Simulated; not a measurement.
# How long does r²SCAN take for Li3AgCuN2?

The system is a crystal of composition Li3AgCuN2. A run at the r²SCAN level (7 atoms, 6×6×6 k mesh) needed 25 s, on 1 thread of an Intel Xeon 6975P-C (Granite Rapids). Every run below took under a minute.

Starting cell: 7 atoms, space group R-3m, edges of 4.777 Å, angles of 94.6°, 15.42 Å³ per atom. Relaxation of cell and atoms, run with an electronic-structure code. Further output: populations. Settings: plane waves to 420 eV with PAW; a 6×6×6 k mesh; spin-polarised. PBE took 30 s on 1 thread of an Intel Xeon 6975P-C (Granite Rapids). Result: relaxed volume 15.48 Å³/atom, no gap, net moment 0.99 μB.

Another cell: 7 atoms, space group R-3m, edges of 4.784 Å, angles of 94.7°, 15.48 Å³ per atom. Single point with forces, stress and populations, computed with an electronic-structure code. Settings: plane waves to 500 eV with PAW; a 6×6×6 k mesh; spin-polarised. r²SCAN took 25 s on 1 thread of an Intel Xeon 6975P-C (Granite Rapids). Result: no gap, pressure −1.4 GPa, largest force 0.341 eV/Å, net moment 1.00 μB.

The r²SCAN run was launched with `dft run input.yaml --threads 1 --pin off --max-ram 2560MiB --backend cpu --events-out ev --progress --plain --runs-dir out`.

Each time is the wall time of a single run on a host shared with other jobs, which makes it rough. The times of the program are those of a development build of December 2026. With spin, its times can include a search for a lower state. Some runs may not have reached the lowest state. The results hold for the settings shown, and need not be converged.
